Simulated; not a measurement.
How long does CCSD(T) take for CH6BClSi?

CH6BClSi (SMILES BC([SiH3])Cl) has 10 atoms, and is taken here as neutral and with spin multiplicity 1. A run at the CCSD(T)/def2-TZVPP level (230 basis functions) finished in 2.2 min, on 2 threads of an Intel Xeon Platinum 8259CL (Cascade Lake). Every run below took under five minutes.

Neighbour distances include: C–Cl 1.79 Å, Si–C 1.91 Å, B–C 1.53 Å, Si–H 1.48 to 1.49 Å. Single points, run with an electronic-structure code. Hardware for each run: 2 threads of an Intel Xeon Platinum 8259CL (Cascade Lake).

Method        Basis                       Energy (hartree)  Correlation energy (hartree)  HOMO–LUMO gap (eV)  Dipole (D)  Wall time  Notes
LDA           def2-TZVPP (230 functions)  −812.92572        –                             3.84                –           3.0 s
BLYP-D4       def2-TZVPP (230 functions)  −816.24045        –                             3.99                –           4.9 s
B97M-V        def2-TZVPP (230 functions)  −816.09234        –                             4.62                –           19 s
r²SCAN-D4     def2-TZVPP (230 functions)  −816.17303        –                             4.59                1.54        9.0 s      also forces
CAM-B3LYP-D4  def2-TZVPP (230 functions)  −816.25785        –                             8.69                –           9.5 s
HSE06-D4      def2-TZVPP (230 functions)  −815.89733        –                             5.46                –           8.0 s
PBE0-D4       def2-TZVPP (230 functions)  −815.91701        –                             6.24                –           7.5 s
B2PLYP        def2-TZVPP (230 functions)  −815.95455        –                             –                   –           14 s       12 frozen orbitals
MP2           def2-QZVPP (434 functions)  −815.16452        −0.63847                      –                   –           49 s       12 frozen orbitals
RPA@PBE       def2-TZVPP (230 functions)  −815.51327        −1.06212                      –                   –           9.5 s      12 frozen orbitals
CCSD(T)       def2-TZVPP (230 functions)  −815.17814        −0.67706                      –                   –           2.2 min    12 frozen orbitals

On like hardware and at like settings, B2PLYP/def2-TZVPP took about 4.7 times as long as LDA/def2-TZVPP, RPA@PBE/def2-TZVPP about 3.2 times and CCSD(T)/def2-TZVPP about 44 times. No ratio to LDA/def2-TZVPP is drawn for r²SCAN-D4/def2-TZVPP or MP2/def2-QZVPP, since the runs differ in settings.

The CCSD(T)/def2-TZVPP run was launched with:
    dft run in.yaml --threads 2 --pin off --events-out ev --progress --plain --max-ram 4352MiB

Times are wall-clock times, each measured once on a host shared with other jobs, which makes it rough. The times of the program are those of a development build of December 2026. Unless noted, its times include a search for a lower state from other starts. The results hold for the settings shown, and need not be converged.
